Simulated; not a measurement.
Si24AsO46: results and run times by method

The system is a supercell of composition Si24AsO46 with a charge of +2 per cell. A run at the HSE06 level (71 atoms, 1×1×1 k mesh) finished in 25 s, on one NVIDIA H100 GPU and 4 threads of an AMD EPYC 7R13 (Zen 3). Every run below took under a minute.

Cell: 71 atoms, edges of 9.902, 9.902 and 10.886 Å, angles of 90°, 90° and 120°, 13.02 Å³ per atom. Single points with forces, populations and analysis of states, run with an electronic-structure code. Settings: spin-polarised. Each one ran with one NVIDIA H100 GPU and 4 threads of an AMD EPYC 7R13 (Zen 3).

Method  Basis        k mesh         Gap (eV)  Largest force (eV/Å)  Net moment (μB)  Wall time  Notes
PBE     PAW, 420 eV  1×1×1 shifted  0.98      0.160                 1.00             4.0 s      symmetry off
PBEsol  PAW, 420 eV  1×1×1          0.90      0.057                 1.00             3.5 s
r²SCAN  PAW, 500 eV  1×1×1 shifted  1.56      0.324                 1.00             7.6 s      symmetry off
HSE06   PAW, 420 eV  1×1×1          2.34      0.507                 1.00             25 s

No ratio to PBE is drawn for r²SCAN or HSE06, since the runs differ in settings. From PBEsol to HSE06 the gap goes from 0.90 to 2.34 eV.

The HSE06 run was launched with:
    dft run in.yaml --threads 4 --pin off --max-ram 42750MiB --runs-dir r --events-out ev --progress --plain --backend cuda --devices 0, --max-vram 37GiB

Each time is the wall time of a single run on a shared host, where other jobs can slow it. Other jobs may have used the GPU too. The times of the program are those of a development build of December 2026. With spin, its times can include a search for a lower state. Gaps lie between the cell's highest filled and lowest empty level on the k mesh. The 1×1×1 mesh is coarse, and a denser one would cost more. The results hold for the settings shown, and need not be converged.
